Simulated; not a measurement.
# How long does r²SCAN take for YbIr2?

The system is a periodic cell of composition YbIr2. A run at the r²SCAN level (24 atoms, 3×3×3 k mesh) needed 14 s, on 8 threads of an Arm Neoverse V2. Every run below took under a minute.

Cell: 24 atoms, space group Fd-3m, edges of 7.551 Å, angles of 90°, 17.94 Å³ per atom. Single point with forces and stress, computed with an electronic-structure code. Settings: plane waves to 420 eV with PAW; a 3×3×3 k mesh; no spin polarisation. PBE took 6.2 s on 8 threads of an Arm Neoverse V2. Result: no gap, pressure 0.1 GPa.

Another cell: 24 atoms, space group Fd-3m, edges of 7.496 Å, angles of 90°, 17.55 Å³ per atom. Single point with forces and stress, computed with an electronic-structure code. Settings: plane waves to 500 eV with PAW; a 3×3×3 k mesh; no spin polarisation. r²SCAN took 14 s on 8 threads of an Arm Neoverse V2. Result: no gap, pressure 0.1 GPa.

The r²SCAN run was launched with `dft run input.yaml --threads 8 --pin off --max-ram 14336MiB --backend cpu --events-out ev --progress --plain --runs-dir out`.

Each time is the wall time of a single run on a host shared with other jobs, which makes it rough. The program was a development build of December 2026, and later builds may differ in speed. Results belong to these settings; their convergence is not shown here.
